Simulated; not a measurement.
# The cost of calculations on C4H12OSn

C4H12OSn has 18 atoms, and is taken here as neutral and with spin multiplicity 1. A run at the CCSD(T)/def2-TZVPP level took 7.3 s, on one NVIDIA H100 GPU and 4 threads of an AMD EPYC 7R13 (Zen 3). Every run below took under ten seconds.

Neighbour distances: Sn–O 2.00 Å, Sn–C 2.14 to 2.15 Å, C–O 1.39 Å, C–H 1.10 to 1.11 Å. Single points, computed with an electronic-structure code. Settings: def2-TZVPP; core potential. Each run used one NVIDIA H100 GPU and 4 threads of an AMD EPYC 7R13 (Zen 3).

| Method | Energy (hartree) | Dipole (D) | Wall time | Notes |
| --- | --- | --- | --- | --- |
| PBE-D4 | −448.97081 | 1.96 | 4.1 s | also forces |
| r²SCAN-D4 | −449.22040 | 2.03 | 4.3 s | also forces |
| B3LYP-D4 | −449.38418 | 2.04 | 3.4 s | also forces |
| PBE0-D4 | −449.00975 | 2.07 | 5.0 s | also forces |
| ωB97M-V | −449.09949 | 2.07 | 4.8 s | also forces |
| PBE-QIDH | −448.77498 | – | 4.5 s |  |
| MP2 | −448.05969 | – | 4.1 s |  |
| CCSD(T) | −448.15708 | – | 7.3 s |  |

No ratio to PBE-D4 is drawn for the higher levels, because of different settings or a GPU on a shared host.

Each time is the wall time of a single run on a host shared with other jobs, which makes it rough. Other jobs may have used the GPU too. The program was a development build of December 2026, and later builds may differ in speed. Unless noted, its times include a search for a lower state from other starts. The results hold for the settings shown, and need not be converged.
